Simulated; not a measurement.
# Bi3Te at 2 levels of theory: results, times and hardware

Bi3Te has 4 atoms, and is taken here with a charge of +1 and with spin multiplicity 1. A run at the PBE0-D4/def2-TZVP level (200 basis functions) finished in 3.7 s, on 4 threads of an Intel Xeon 6975P-C (Granite Rapids), building on an earlier run. Every run below took under ten seconds.

Neighbour distances: Bi–Bi 3.03 Å, Bi–Te 2.94 Å. Single points, computed with an electronic-structure code. Settings: def2-TZVP (200 functions); no search from other starts; core potential; started from an earlier run. Each one ran with 4 threads of an Intel Xeon 6975P-C (Granite Rapids).
- PBE-D4: 2.2 s; energy −911.99291 hartree, HOMO–LUMO gap 2.75 eV
- PBE0-D4: 3.7 s; energy −911.91808 hartree, HOMO–LUMO gap 4.19 eV

No ratio is drawn from the two times, because of a start from an earlier run.

The PBE0-D4 run was launched with `dft run in.yaml --threads 4 --pin off --events-out ev --progress --plain --max-ram 8704MiB`.

Each time is the wall time of a single run on a shared host, where other jobs can slow it. The times of the program are those of a development build of December 2026. The results hold for the settings shown, and need not be converged.
